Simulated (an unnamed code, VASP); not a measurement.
# The cost of calculations on FeCu3

The system is a crystal of composition FeCu3. A relaxation of cell and atoms at the r²SCAN level (4 atoms, 12×12×12 k mesh) needed 3.3 min in the unnamed code, on 1 thread of a virtual AMD Turin (Zen 5).

Starting cell: 4 atoms, space group Fm-3m, edges of 4.046 Å, angles of 60°, 11.71 Å³ per atom. Relaxation of cell and atoms, computed with the unnamed code. Further output: populations. Settings: plane waves to 500 eV with PAW; a 12×12×12 k mesh; spin-polarised. r²SCAN took 3.3 min on 1 thread of a virtual AMD Turin (Zen 5). Result: relaxed volume 11.72 Å³/atom, no gap, net moment 3.10 μB.

Starting cell: 4 atoms, space group Fm-3m, edges of 4.168 Å, angles of 60°, 12.80 Å³ per atom. Relaxation of cell and atoms, run with VASP 6.6.1. Further output: populations. Settings: plane waves to 600 eV with PAW (Cu, Fe); a 6×6×6 k mesh; spin-polarised; PBE. Result: relaxed volume 12.08 Å³/atom, no gap, net moment 2.77 μB.

The r²SCAN run was launched with `dft run input.yaml --threads 1 --pin off --max-ram 2560MiB --backend cpu --events-out ev --progress --plain --runs-dir out`.

Times are wall-clock times, each measured once on a host shared with other jobs, which makes it rough. The times of the unnamed code are those of a development build of December 2026. With spin, its times can include a search for a lower state. Some runs may not have reached the lowest state. Results belong to these settings; their convergence is not shown here.
